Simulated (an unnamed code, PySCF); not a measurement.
# What CCSD(T) cost for C4H7NSi

C4H7NSi (SMILES N#CC1([SiH3])CC1) has 13 atoms, and is taken here as neutral and with spin multiplicity 1. A run at the CCSD(T)/def2-SVP level (123 basis functions) finished in 18 s in the unnamed code, on 2 threads of an Intel Xeon Platinum 8375C (Ice Lake).

Neighbour distances include: Si–C 1.90 Å, C–N 1.17 Å, C–C 1.44 to 1.54 Å, Si–H 1.50 to 1.51 Å. Single points, computed with the unnamed code. Each one ran with 2 threads of an Intel Xeon Platinum 8375C (Ice Lake).
- PBE0 (def2-SVPD, 180 functions; also forces): 8.7 s; energy −500.21998 hartree, HOMO–LUMO gap 8.50 eV, dipole 4.30 D
- MP2 (def2-TZVPP, 295 functions; 10 frozen orbitals): 12 s; energy −499.93693 hartree, correlation energy −0.96589 hartree
- CCSD(T) (def2-SVP, 123 functions; 10 frozen orbitals): 18 s; energy −499.51477 hartree, correlation energy −0.87856 hartree

No ratio to PBE0/def2-SVPD is drawn for MP2/def2-TZVPP or CCSD(T)/def2-SVP, since the runs differ in settings.

Another geometry was used too. Neighbour distances include: Si–C 1.89 Å, C–N 1.16 Å, C–C 1.44 to 1.52 Å, Si–H 1.49 Å. NMR calculations, run with PySCF 2.14.0 (with in-house routines). Settings: pcSseg-1 (144 functions); density fitting. Hardware for each run: 1 thread of an Arm Neoverse N1.
- PBE: mean C shielding 143.0 ppm, mean H shielding 28.87 ppm, HOMO–LUMO gap 6.52 eV
- B3LYP: mean C shielding 142.6 ppm, mean H shielding 29.15 ppm, HOMO–LUMO gap 8.24 eV

Another geometry was used too. Neighbour distances include: Si–C 1.90 Å, C–N 1.15 Å, C–C 1.41 to 1.51 Å, Si–H 1.46 Å. Single point, run with the unnamed code. Settings: def2-SVP (123 functions); no search from other starts. r²SCAN-D4 took 2.5 s on 2 threads of an Intel Xeon Platinum 8375C (Ice Lake). Result: energy −500.42693 hartree, HOMO–LUMO gap 7.21 eV.

The CCSD(T)/def2-SVP run was launched with `dft run input.yaml --threads 2 --pin off --max-ram 5220MiB --events-out events.jsonl --progress --plain --runs-dir runs`.

Times are wall-clock times, each measured once on a shared host, where other jobs can slow it. The unnamed code was a development build of December 2026, and later builds may differ in speed. Unless noted, its times include a search for a lower state from other starts. The results hold for the settings shown, and need not be converged.
